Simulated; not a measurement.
# The cost of calculations on TaGa62O96

The system is a supercell of composition TaGa62O96 with a charge of −1 per cell. A run at the HSE06 level (159 atoms, 1×1×1 k mesh) finished in 34 s, on one NVIDIA H100 GPU and 4 threads of an AMD EPYC 7R13 (Zen 3), building on an earlier run. Every run below took under a minute.

Cell: 159 atoms, edges of 12.456, 12.333 and 11.754 Å, angles of 90°, 103.7° and 90°, 11.03 Å³ per atom. Single points with forces, computed with an electronic-structure code. Settings: a 1×1×1 k mesh; no spin polarisation. Each one ran with one NVIDIA H100 GPU and 4 threads of an AMD EPYC 7R13 (Zen 3).
- PBE (plane waves to 420 eV with PAW (an earlier set); started from an earlier run): 4.2 s; gap 1.42 eV, largest force 0.021 eV/Å
- r²SCAN (plane waves to 500 eV with PAW (an earlier set)): 6.5 s; gap 1.99 eV, largest force 0.511 eV/Å
- HSE06 (plane waves to 420 eV with PAW (an earlier set); started from an earlier run; also populations and analysis of states): 34 s; gap 3.11 eV, largest force 0.669 eV/Å

No ratio to PBE is drawn for r²SCAN or HSE06, since the runs differ in settings. From PBE to HSE06 the gap goes from 1.42 to 3.11 eV.

Times are wall-clock times, each measured once on a shared host, where other jobs can slow it. Other jobs may have used the GPU too. The program was a development build of December 2026, and later builds may differ in speed. Gaps lie between the cell's highest filled and lowest empty level on the k mesh. Results belong to these settings; their convergence is not shown here.
